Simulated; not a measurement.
# C2H7FSi at 11 levels of theory: results, times and hardware

C2H7FSi (SMILES C=C.F[SiH3]) has 11 atoms, and is taken here as neutral and with spin multiplicity 1. A run at the CCSD(T)/def2-TZVPPD level (281 basis functions) needed 52 s, on 4 threads of an Intel Xeon 6975P-C (Granite Rapids). Every run below took under a minute.

Neighbour distances: Si–F 1.60 Å, C–C 1.32 Å, Si–H 1.48 Å, C–H 1.08 Å. No bond of normal length joins C2H4 and SiH3F, which come within 2.93 Å. Single points, run with an electronic-structure code. Hardware for each run: 4 threads of an Intel Xeon 6975P-C (Granite Rapids).

| Method | Basis | Energy (hartree) | Correlation energy (hartree) | HOMO–LUMO gap (eV) | Wall time | Notes |
| --- | --- | --- | --- | --- | --- | --- |
| PBE-D4 | def2-TZVPPD (281 functions) | −469.49617 | – | – | 1.4 s |  |
| revPBE-D4 | def2-TZVPPD (281 functions) | −469.75630 | – | – | 1.5 s |  |
| B97M-V | def2-TZVPPD (281 functions) | −469.75168 | – | – | 4.2 s |  |
| r²SCAN-D4 | def2-TZVPPD (281 functions) | −469.73918 | – | – | 2.3 s |  |
| HF | STO-3G (31 functions) | −462.45864 | – | – | 0.10 s |  |
| B3LYP-D4 | def2-TZVPPD (281 functions) | −469.90625 | – | – | 2.0 s |  |
| HSE06-D4 | def2-TZVPPD (281 functions) | −469.52334 | – | – | 2.0 s |  |
| PBE0-D4 | def2-TZVPPD (281 functions) | −469.53984 | – | 7.76 | 2.3 s |  |
| B2PLYP | def2-TZVPPD (281 functions) | −469.61314 | – | – | 3.9 s | 8 frozen orbitals |
| MP2 | def2-QZVPPD (499 functions) | −469.09294 | −0.77698 | – | 18 s | 8 frozen orbitals |
| CCSD(T) | def2-TZVPPD (281 functions) | −469.09482 | −0.79641 | – | 52 s | 8 frozen orbitals |

With matching settings and hardware, PBE0-D4/def2-TZVPPD took about 1.6 times as long as PBE-D4/def2-TZVPPD, B2PLYP/def2-TZVPPD about 2.8 times and CCSD(T)/def2-TZVPPD about 37 times. No ratio to PBE-D4/def2-TZVPPD is drawn for MP2/def2-QZVPPD, since the runs differ in settings.

The CCSD(T)/def2-TZVPPD run was launched with `dft run in.yaml --threads 4 --pin off --events-out ev --progress --plain --max-ram 9574MiB`.

Each time is the wall time of a single run on a host shared with other jobs, which makes it rough. The times of the program are those of a development build of December 2026. Unless noted, its times include a search for a lower state from other starts. Results belong to these settings; their convergence is not shown here.
